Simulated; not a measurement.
# How long does r²SCAN take for Y2Te3?

The system is a crystal of composition Y2Te3. A run at the r²SCAN level (20 atoms, 4×4×4 k mesh) took 4.8 min, on 4 threads of an Arm Neoverse N1.

Cell: 20 atoms, space group Fddd, edges of 14.482, 13.813 and 7.569 Å, angles of 79.4°, 69.7° and 30.9°, 35.41 Å³ per atom. Single points with forces and stress, computed with an electronic-structure code. Settings: a 4×4×4 k mesh; no spin polarisation.

| Method | Basis | Gap (eV) | Pressure (GPa) | Largest force (eV/Å) | Wall time | Hardware | Notes |
| --- | --- | --- | --- | --- | --- | --- | --- |
| PBE | PAW, 420 eV | 0.64 | 0.1 | 0.038 | 43 s | 4 threads, Arm Neoverse V1 |  |
| r²SCAN | PAW, 500 eV | 0.99 | 0.0 | 0.019 | 4.8 min | 4 threads, Arm Neoverse N1 | also populations, fields on a grid and field gradients |

No cost ratio is given, since the runs differ in hardware and settings.

The r²SCAN run was launched with `dft run input.yaml --threads 4 --pin off --max-ram 8192MiB --backend cpu --events-out ev --progress --plain --runs-dir out`.

Times are wall-clock times, each measured once on a host shared with other jobs, which makes it rough. The times of the program are those of a development build of December 2026. Gaps are read on the k mesh, which can miss the band edges. The results hold for the settings shown, and need not be converged.
